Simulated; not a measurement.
# Al4P at 7 levels of theory: results, times and hardware

Al4P has 5 atoms, and is taken here with a charge of +1 and with spin multiplicity 5, which need not be its ground state. A run at the MP2/def2-TZVP level (185 basis functions) took 7.0 s, on 4 threads of an Arm Neoverse V1, building on an earlier run.

Neighbour distances: Al–P 2.37 to 2.43 Å, Al–Al 2.55 to 2.94 Å. Single points, computed with an electronic-structure code. Settings: unrestricted; no search from other starts. Hardware for each run: 4 threads of an Arm Neoverse V1.

| Method | Basis | Energy (hartree) | Correlation energy (hartree) | Wall time | Notes |
| --- | --- | --- | --- | --- | --- |
| PBE-D4 | def2-TZVP (185 functions) | −1310.12287 | – | 3.9 s | started from an earlier run |
| revPBE-D4 | def2-TZVP (185 functions) | −1310.55348 | – | 3.7 s | started from an earlier run |
| r²SCAN-D4 | def2-TZVP (185 functions) | −1310.66392 | – | 11 s | started from an earlier run |
| HF | 6-31G (65 functions) | −1307.97166 | – | 0.75 s |  |
| B3LYP-D4 | 6-31G (65 functions) | −1310.70377 | – | 2.6 s |  |
| PBE0-D4 | def2-TZVP (185 functions) | −1310.21871 | – | 9.0 s | started from an earlier run |
| MP2 | def2-TZVP (185 functions) | −1308.48069 | −0.33689 | 7.0 s | 25 frozen orbitals; started from an earlier run |

No ratio to PBE-D4/def2-TZVP is drawn for the higher levels, because of different settings or a start from an earlier run.

The MP2/def2-TZVP run was launched with `dft run in.yaml --threads 4 --pin off --events-out ev --progress --plain --max-ram 4787MiB`.

Times are wall-clock times, each measured once on a shared host, where other jobs can slow it. The program was a development build of December 2026, and later builds may differ in speed. Results belong to these settings; their convergence is not shown here.
